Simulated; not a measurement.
HfH2O at 9 levels of theory: results, times and hardware

HfH2O has 4 atoms, and is taken here as neutral and with spin multiplicity 1. A run at the RPA@PBE/def2-SVP level (56 basis functions) took 42 s, on 1 thread of an Arm Neoverse V1.

Neighbour distances: Hf–O 2.29 Å, O–H 0.97 Å. Single points, computed with an electronic-structure code. Settings: def2-SVP (56 functions); unrestricted; core potential. Hardware for each run: 1 thread of an Arm Neoverse V1.

Method   Energy (hartree)  Correlation energy (hartree)  Wall time  Notes
BLYP     −124.19354        –                             92 s
PBE      −124.16040        –                             41 s
r²SCAN   −124.20411        –                             76 s
HF       −123.31431        –                             11 s
B3LYP    −124.24802        –                             73 s
PBE0     −124.12867        –                             26 s
ωB97M-V  −124.11444        –                             3.7 min
B2PLYP   −123.98122        –                             85 s       5 frozen orbitals
RPA@PBE  −123.71677        −0.42299                      42 s       5 frozen orbitals

No ratio to PBE is drawn for the higher levels, because of searches for a lower state. ⟨S²⟩ of the unrestricted determinant reaches 1.26, against 0.00 for a pure spin state.

The RPA@PBE run was launched with:
    dft run in.yaml --threads 1 --pin off --events-out ev --progress --plain --max-ram 2393MiB

Each time is the wall time of a single run on a host shared with other jobs, which makes it rough. The program was a development build of December 2026, and later builds may differ in speed. Unless noted, its times include a search for a lower state from other starts. The results hold for the settings shown, and need not be converged.
